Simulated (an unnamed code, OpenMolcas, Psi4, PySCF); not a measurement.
# CuF: results and run times by method

CuF has 2 atoms, and is taken here with a charge of +1 and with spin multiplicity 2. A run at the CCSD(T)/def2-QZVPP level (157 basis functions) needed 30 s in the unnamed code, on one NVIDIA H100 GPU and 2 threads of an AMD EPYC 7R13 (Zen 3).

Neighbour distances: Cu–F 1.76 Å. Single points, run with the unnamed code.

| Method | Basis | Energy (hartree) | Correlation energy (hartree) | Wall time | Hardware | Notes |
| --- | --- | --- | --- | --- | --- | --- |
| BLYP | def2-QZVPP (157 functions) | −1740.17300 | – | 8.5 s | 1 × NVIDIA H100 + 2 threads, AMD EPYC 7R13 (Zen 3) | unrestricted |
| PBE | def2-QZVPP (157 functions) | −1739.73878 | – | 6.0 s | 1 × NVIDIA H100 + 2 threads, AMD EPYC 7R13 (Zen 3) | unrestricted |
| B97M-V | def2-QZVPP (157 functions) | −1739.69475 | – | 7.0 s | 1 × NVIDIA H100 + 2 threads, AMD EPYC 7R13 (Zen 3) | unrestricted |
| r²SCAN | def2-QZVPP (157 functions) | −1740.02073 | – | 12 s | 1 × NVIDIA H100 + 2 threads, AMD EPYC 7R13 (Zen 3) | unrestricted |
| HF | def2-QZVPP (157 functions) | −1738.16880 | – | 20 s | 1 thread, AMD EPYC 7R13 (Zen 3) | unrestricted |
| B3LYP | def2-QZVPP (157 functions) | −1740.12131 | – | 5.5 s | 1 × NVIDIA H100 + 2 threads, AMD EPYC 7R13 (Zen 3) | unrestricted |
| PBE0 | def2-QZVPP (157 functions) | −1739.73575 | – | 6.5 s | 1 × NVIDIA H100 + 2 threads, AMD EPYC 7R13 (Zen 3) | unrestricted |
| ωB97M-V | def2-QZVPP (157 functions) | −1739.96088 | – | 12 s | 1 × NVIDIA H100 + 2 threads, AMD EPYC 7R13 (Zen 3) | unrestricted |
| B2PLYP | def2-QZVPP (157 functions) | −1739.74819 | – | 8.0 s | 1 × NVIDIA H100 + 2 threads, AMD EPYC 7R13 (Zen 3) | 10 frozen orbitals; unrestricted |
| MP2 | def2-mTZVP (52 functions) | −1738.70960 | −0.60421 | 6.5 s | 1 thread, Arm Neoverse V2 | 6 frozen orbitals; restricted open-shell; also forces |
| RPA@PBE | def2-SVP (45 functions) | −1738.32642 | −0.64824 | 13 s | 1 thread, Arm Neoverse V2 | 10 frozen orbitals; unrestricted |
| CCSD(T) | def2-QZVPP (157 functions) | −1738.84646 | −0.67764 | 30 s | 1 × NVIDIA H100 + 2 threads, AMD EPYC 7R13 (Zen 3) | 10 frozen orbitals; unrestricted |
| CCSDT(Q) | def2-SVP (45 functions) | −1738.16719 | −0.41709 | 61 s | 1 thread, Arm Neoverse V2 | 10 frozen orbitals; unrestricted |

No ratio to PBE/def2-QZVPP is drawn for the higher levels, because of different hardware or settings or searches for a lower state. The T1 diagnostic reaches 0.072, so coupled cluster is less dependable here than usual.

Neighbour distances: Cu–F 1.76 Å. Single points, computed with Psi4 1.11. Settings: def2-TZVPP (95 functions); unrestricted.

| Method | Energy (hartree) | Correlation energy (hartree) | Hardware | Notes |
| --- | --- | --- | --- | --- |
| revPBE | −1739.89518 | – | 1 thread, Intel Xeon at 2.5 GHz (Skylake/Cascade Lake) | also forces |
| TPSS | −1740.06680 | – | 1 thread, Intel Xeon at 2.5 GHz (Skylake/Cascade Lake) | also forces |
| HF | −1738.07697 | – | 1 thread, Intel Xeon Platinum 8375C (Ice Lake) |  |
| PBE0 | −1739.68405 | – | 1 thread, Intel Xeon at 2.5 GHz (Skylake/Cascade Lake) | also forces |
| DSD-PBEP86 | −1739.38805 | – | 1 thread, Intel Xeon at 2.5 GHz (Skylake/Cascade Lake) | 6 frozen orbitals; density fitting for correlation |
| MP2 | −1739.09311 | −1.01613 | 1 thread, Intel Xeon Platinum 8375C (Ice Lake) | 6 frozen orbitals |
| MP3 | −1738.92772 | −0.85075 | 1 thread, Intel Xeon at 2.5 GHz (Skylake/Cascade Lake) | 6 frozen orbitals |

The geometry is the same as just above. Single points, computed with PySCF 2.14.0. Settings: def2-TZVPP (95 functions); unrestricted. Each one ran with 1 thread of an Arm Neoverse V2.

| Method | Energy (hartree) | Correlation energy (hartree) | Notes |
| --- | --- | --- | --- |
| PBE | −1739.68451 | – |  |
| M06-L | −1739.95585 | – |  |
| PBE0 | −1739.67699 | – |  |
| B2PLYP | −1739.78423 | – | 6 frozen orbitals |
| CCSD(T) | −1739.05357 | −0.93616 | 6 frozen orbitals |

The T1 diagnostic reaches 0.052, so coupled cluster is less dependable here than usual.

The geometry is the same as just above. Single points, computed with OpenMolcas 26.06. Settings: def2-TZVPP (95 functions); unrestricted. Each run used 1 thread of an Arm Neoverse V1.

| Method | Energy (hartree) |
| --- | --- |
| PBE | −1739.68383 |
| r²SCAN | −1739.96934 |
| HF | −1738.11741 |
| B3LYP | −1740.06895 |

The CCSD(T)/def2-QZVPP run was launched with `dft run in.yaml --threads 2 --pin off --events-out ev --progress --plain --max-ram 24576MiB --backend cuda --devices 0, --max-vram 18GiB`.

Each time is the wall time of a single run on a shared host, where other jobs can slow it. Other jobs may have used the GPU too. The unnamed code was a development build of December 2026, and later builds may differ in speed. Unless noted, its times include a search for a lower state from other starts. Results belong to these settings; their convergence is not shown here.
